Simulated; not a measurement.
Timings for LaCuH4: PBEsol and r²SCAN

The system is a crystal of composition LaCuH4. A relaxation of cell and atoms at the r²SCAN+rVV10 level (6 atoms, 6×6×6 k mesh) took 53 s, on 2 threads of an Arm Neoverse N1. Every run below took under a minute.

Starting cell: 6 atoms, space group F-43m, edges of 4.408 Å, angles of 60°, 10.09 Å³ per atom. Relaxation of cell and atoms, computed with an electronic-structure code. Settings: plane waves to 500 eV with PAW; a 6×6×6 k mesh; no spin polarisation. r²SCAN+rVV10 took 53 s on 2 threads of an Arm Neoverse N1. Result: relaxed volume 10.38 Å³/atom, no gap.

Starting cell: 6 atoms, space group F-43m, edges of 4.963 Å, angles of 60°, 14.41 Å³ per atom. Relaxation of cell and atoms, run with an electronic-structure code. Settings: plane waves to 420 eV with PAW; a 6×6×6 k mesh; no spin polarisation. PBEsol took 25 s on 2 threads of an Arm Neoverse N1. Result: relaxed volume 10.09 Å³/atom, no gap.

The r²SCAN+rVV10 run was launched with:
    dft run input.yaml --threads 2 --pin off --max-ram 2211MiB --backend cpu --events-out ev --progress --plain --runs-dir out

Each time is the wall time of a single run on a shared host, where other jobs can slow it. The program was a development build of December 2026, and later builds may differ in speed. The results hold for the settings shown, and need not be converged.
